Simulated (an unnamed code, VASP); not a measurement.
# Timings for SnSe2: PBE, HSE06 and more

The system is a crystal of composition SnSe2. A run at the HSE06 level (6 atoms, 2×2×4 k mesh) finished in 36 min in VASP, with 1 MPI rank on a virtual AMD Turin.

Cell: 6 atoms, space group P4_2/mnm, edges of 6.502, 6.502 and 3.954 Å, angles of 90°, 27.87 Å³ per atom. Single points with forces and stress, run with VASP 6.6.1. Settings: plane waves to 520 eV with PAW (Se, Sn_d); no spin polarisation.
- LDA (4×4×6 mesh): 83 s with 1 MPI rank on an AMD EPYC (Zen 5); no gap, pressure −1.8 GPa, largest force 0.069 eV/Å
- PBE (4×4×6 mesh): 95 s with 1 MPI rank on an AMD EPYC (Zen 5); no gap, pressure 2.2 GPa, largest force 0.170 eV/Å
- r²SCAN (4×4×6 mesh): 5.3 min with 1 MPI rank on an AMD EPYC (Zen 5); gap 0.08 eV, pressure 0.0 GPa, largest force 0.009 eV/Å
- HSE06 (2×2×4 mesh; PRECFOCK = Fast): 36 min with 1 MPI rank on a virtual AMD Turin; gap 0.54 eV, pressure −0.6 GPa, largest force 0.107 eV/Å
- PBE0 (2×2×4 mesh; PRECFOCK = Fast): 12 min with 1 MPI rank on an Intel Xeon 6975P-C (Granite Rapids); gap 1.14 eV, pressure −0.9 GPa, largest force 0.114 eV/Å

With matching settings and hardware, r²SCAN took about 3.3 times as long as PBE. No ratio to PBE is drawn for HSE06 or PBE0, since the runs differ in hardware and settings. The times of r²SCAN, HSE06 and PBE0 include a first step with PBE, which took 66 s, 83 s and 21 s. A busy host probably lengthened the run of HSE06.

Starting cell: 6 atoms, space group P4_2/mnm, edges of 5.914, 5.914 and 3.978 Å, angles of 90°, 23.19 Å³ per atom. Relaxation of cell and atoms, run with the unnamed code. Settings: plane waves to 500 eV with PAW; a 4×4×6 k mesh; no spin polarisation; r²SCAN. Result: relaxed volume 27.92 Å³/atom, gap 0.08 eV.

Each step of the HSE06 run was launched with `mpirun -np 1 vasp_std > vasp.out`.

Each time is the wall time of a single run on a host shared with other jobs, which makes it rough. The unnamed code was a development build of December 2026. Gaps are read on the k mesh, which can miss the band edges. The results hold for the settings shown, and need not be converged.
